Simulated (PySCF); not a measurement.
# What PBE0 and B3LYP cost for Si2O2F4

Si2O2F4 has 8 atoms, and is taken here as neutral and with spin multiplicity 1. An NMR calculation at the B3LYP/pcSseg-1 level (150 basis functions) needed 13 s in PySCF, on 1 thread of an Arm Neoverse V2. Every run below took under a minute.

Neighbour distances: Si–Si 2.36 Å, Si–F 1.59 Å, Si–O 1.67 Å. NMR calculations, computed with PySCF 2.14.0 (with in-house routines). Settings: pcSseg-1 (150 functions); density fitting. Each run used 1 thread of an Arm Neoverse V2.
- B3LYP: 13 s; HOMO–LUMO gap 9.25 eV
- PBE0 (also field gradients and fields on a grid): 17 s; HOMO–LUMO gap 9.89 eV

No cost ratio is given, since the runs differ in settings.

Times are wall-clock times, each measured once on a host shared with other jobs, which makes it rough. Results belong to these settings; their convergence is not shown here.
